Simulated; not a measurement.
# ZnSi2ClF2 at 2 levels of theory: results, times and hardware

ZnSi2ClF2 (SMILES F[Si]1(F)[Zn][Si+]1Cl) has 6 atoms, and is taken here with a charge of +1 and with spin multiplicity 3, which need not be its ground state. A run at the PBE0/def2-SVPD level (155 basis functions) finished in 29 s, on 2 threads of an Intel Xeon Platinum 8259CL (Cascade Lake). Every run below took under a minute.

Neighbour distances: Zn–Si 2.46 to 2.77 Å, Si–Cl 2.06 Å, Si–Si 2.41 Å, Si–F 1.59 to 1.60 Å. Single point, computed with an electronic-structure code. Settings: def2-SVPD (155 functions); unrestricted. PBE0 took 29 s on 2 threads of an Intel Xeon Platinum 8259CL (Cascade Lake). Result: energy −3016.48900 hartree.

Neighbour distances: Zn–Si 2.46 to 2.77 Å, Si–Cl 2.06 Å, Si–Si 2.41 Å, Si–F 1.59 to 1.60 Å. Single point, run with an electronic-structure code. Settings: def2-SVP (113 functions); unrestricted; no search from other starts. r²SCAN-D4 took 6.6 s on 2 threads of an Intel Xeon Platinum 8259CL (Cascade Lake). Result: energy −3017.11039 hartree.

The PBE0/def2-SVPD run was launched with `dft run input.yaml --threads 2 --pin off --max-ram 4350MiB --events-out events.jsonl --progress --plain --runs-dir runs`.

Times are wall-clock times, each measured once on a host shared with other jobs, which makes it rough. The program was a development build of December 2026, and later builds may differ in speed. Unless noted, its times include a search for a lower state from other starts. The results hold for the settings shown, and need not be converged.
